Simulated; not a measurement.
# The cost of calculations on CGaOP

CGaOP has 4 atoms, and is taken here as neutral and with spin multiplicity 1. A run at the r²SCAN-D4/def2-SVP level (78 basis functions) took 2.0 s, on 1 thread of an Arm Neoverse V1. Every run below took under ten seconds.

Neighbour distances include: Ga–P 2.52 Å, Ga–O 2.08 Å, P–O 1.89 Å, C–P 1.70 Å. Single points, run with an electronic-structure code. Each run used 1 thread of an Arm Neoverse V1.
- r²SCAN-D4 (def2-SVP, 78 functions; no search from other starts): 2.0 s; energy −2378.88473 hartree
- HF (STO-3G, 37 functions): 0.95 s; energy −2348.84743 hartree

No ratio is drawn from the two times, since the runs differ in settings.

The r²SCAN-D4/def2-SVP run was launched with `dft run input.yaml --threads 1 --pin off --max-ram 2610MiB --events-out events.jsonl --progress --plain --runs-dir runs`.

Each time is the wall time of a single run on a shared host, where other jobs can slow it. The program was a development build of December 2026, and later builds may differ in speed. Unless noted, its times include a search for a lower state from other starts. Results belong to these settings; their convergence is not shown here.
